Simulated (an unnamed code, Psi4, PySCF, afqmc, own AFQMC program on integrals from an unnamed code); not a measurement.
# Timings for CH3N: PBE, CCSDT(Q) and more

CH3N has 5 atoms, and is taken here with a charge of +1 and with spin multiplicity 2. A run at the CCSDT(Q)/cc-pVTZ level (102 basis functions) needed 20 s in the unnamed code, on one NVIDIA H100 GPU and 2 threads of an AMD EPYC 7R13 (Zen 3).

Neighbour distances: C–N 1.26 Å, N–H 1.02 Å, C–H 1.09 to 1.10 Å. Single points, computed with the unnamed code. Settings: unrestricted.

| Method | Basis | Energy (hartree) | Correlation energy (hartree) | Wall time | Hardware | Notes |
| --- | --- | --- | --- | --- | --- | --- |
| PBE | cc-pVTZ (102 functions) | −94.15942 | – | 1.5 s | 1 × NVIDIA H100 + 2 threads, AMD EPYC 7R13 (Zen 3) |  |
| r²SCAN | cc-pVTZ (102 functions) | −94.22290 | – | 1.7 s | 1 × NVIDIA H100 + 2 threads, AMD EPYC 7R13 (Zen 3) |  |
| HF | cc-pVTZ (102 functions) | −93.72713 | – | 1.3 s | 1 thread, AMD EPYC 7R13 (Zen 3) |  |
| B3LYP | cc-pVTZ (102 functions) | −94.28016 | – | 1.8 s | 1 × NVIDIA H100 + 2 threads, AMD EPYC 7R13 (Zen 3) |  |
| PBE0 | cc-pVTZ (102 functions) | −94.16209 | – | 1.6 s | 1 × NVIDIA H100 + 2 threads, AMD EPYC 7R13 (Zen 3) |  |
| ωB97M-V | cc-pVTZ (102 functions) | −94.23021 | – | 2.2 s | 1 × NVIDIA H100 + 2 threads, AMD EPYC 7R13 (Zen 3) |  |
| PBE-QIDH | cc-pVTZ (102 functions) | −94.14129 | – | 1.5 s | 1 × NVIDIA H100 + 2 threads, AMD EPYC 7R13 (Zen 3) | 2 frozen orbitals |
| RPA@PBE | cc-pVTZ (102 functions) | −94.25821 | −0.56791 | 1.5 s | 1 × NVIDIA H100 + 2 threads, AMD EPYC 7R13 (Zen 3) | 2 frozen orbitals |
| CCSD(T) | cc-pVTZ (102 functions) | −94.08343 | −0.35630 | 3.7 s | 1 × NVIDIA H100 + 2 threads, AMD EPYC 7R13 (Zen 3) | 2 frozen orbitals |
| CCSD(T) | def2-QZVPP (204 functions) | −94.10872 | −0.37428 | 23 s | 4 threads, Arm Neoverse V2 | 2 frozen orbitals |
| CCSDT(Q) | cc-pVTZ (102 functions) | −94.08560 | −0.35847 | 20 s | 1 × NVIDIA H100 + 2 threads, AMD EPYC 7R13 (Zen 3) | 2 frozen orbitals |

No ratio to PBE/cc-pVTZ is drawn for the higher levels, because of different hardware or settings or searches for a lower state. CCSDT(Q)/cc-pVTZ lies 2.17 millihartree below CCSD(T)/cc-pVTZ. The T1 diagnostic reaches 0.046, so coupled cluster is less dependable here than usual. A busy host probably lengthened the run of CCSD(T)/cc-pVTZ.

Neighbour distances: C–N 1.26 Å, N–H 1.02 Å, C–H 1.09 to 1.10 Å. Single points, run with Psi4 1.11. Settings: cc-pVTZ (102 functions); unrestricted.

| Method | Energy (hartree) | Correlation energy (hartree) | Hardware | Notes |
| --- | --- | --- | --- | --- |
| PBE | −94.15940 | – | 1 thread, Intel Xeon Platinum 8375C (Ice Lake) | also forces |
| r²SCAN | −94.22288 | – | 1 thread, Intel Xeon Platinum 8375C (Ice Lake) | also forces |
| HF | −93.72712 | – | 1 thread, Intel Xeon Platinum 8259CL (Cascade Lake) | also forces |
| HSE06 | −94.17107 | – | 1 thread, Intel Xeon Platinum 8175M (Skylake) | also forces |
| B2PLYP | −94.19599 | – | 1 thread, Intel Xeon Platinum 8581C (Emerald Rapids) | 2 frozen orbitals; density fitting for correlation |
| MP2 | −94.03648 | −0.30937 | 1 thread, Intel Xeon Platinum 8259CL (Cascade Lake) | 2 frozen orbitals |
| MP3 | −94.05769 | −0.33058 | 1 thread, Intel Xeon Platinum 8175M (Skylake) | 2 frozen orbitals |
| CCSD | −94.06909 | −0.34198 | 1 thread, Intel Xeon Platinum 8259CL (Cascade Lake) | 2 frozen orbitals |

MP2 gives 90 % of the correlation energy of CCSD. The T1 diagnostic reaches 0.060, so coupled cluster is less dependable here than usual.

Another geometry was used too. Neighbour distances: C–N 1.36 Å, N–H 1.03 Å, C–H 1.09 Å. Single point, computed with afqmc (an in-house AFQMC program). Settings: cc-pVDZ (43 functions); unrestricted; 11 correlated electrons; integrals made beforehand. AFQMC/CISD (phaseless, with the CISD trial state; statistical error 0.18 millihartree) on one NVIDIA H100 GPU and 2 threads of an AMD EPYC 7R13 (Zen 3). Result: energy −93.98669 hartree.

Neighbour distances: C–N 1.26 Å, N–H 1.02 Å, C–H 1.09 to 1.10 Å. Single points, computed with PySCF 2.14.0. Settings: STO-3G (13 functions); unrestricted.

| Method | Energy (hartree) | Correlation energy (hartree) | Hardware | Notes |
| --- | --- | --- | --- | --- |
| PBE | −92.94602 | – | 1 thread, Intel Xeon Platinum 8488C (Sapphire Rapids) |  |
| r²SCAN | −93.02001 | – | 1 thread, Intel Xeon Platinum 8488C (Sapphire Rapids) |  |
| HF | −92.54390 | – | 1 thread, Arm Neoverse V2 |  |
| PBE0 | −92.96231 | – | 1 thread, Intel Xeon Platinum 8488C (Sapphire Rapids) |  |
| B2PLYP | −92.92149 | – | 1 thread, Intel Xeon Platinum 8488C (Sapphire Rapids) | 2 frozen orbitals |
| MP2 | −92.63474 | −0.09084 | 1 thread, Intel Xeon Platinum 8488C (Sapphire Rapids) | 2 frozen orbitals |
| CISD | −92.66608 | −0.12217 | 1 thread, Intel Xeon Platinum 8488C (Sapphire Rapids) | 2 frozen orbitals |
| CCSD(T) | −92.67778 | −0.13387 | 1 thread, Intel Xeon Platinum 8488C (Sapphire Rapids) | 2 frozen orbitals |
| CCSDT | −92.67847 | −0.13456 | 1 thread, Intel Xeon Platinum 8488C (Sapphire Rapids) | 2 frozen orbitals |

⟨S²⟩ of the unrestricted determinant reaches 0.97, against 0.75 for a pure spin state. CCSDT lies 0.69 millihartree below CCSD(T). The T1 diagnostic reaches 0.048, so coupled cluster is less dependable here than usual.

The CCSDT(Q)/cc-pVTZ run was launched with `dft run in.yaml --threads 2 --pin off --events-out ev --progress --plain --max-ram 16896MiB --backend cuda --devices 0, --max-vram 18GiB`.

Each time is the wall time of a single run on a host shared with other jobs, which makes it rough. Other jobs may have used the GPU too. The times of the unnamed code are those of a development build of December 2026. Unless noted, its times include a search for a lower state from other starts. Results belong to these settings; their convergence is not shown here.
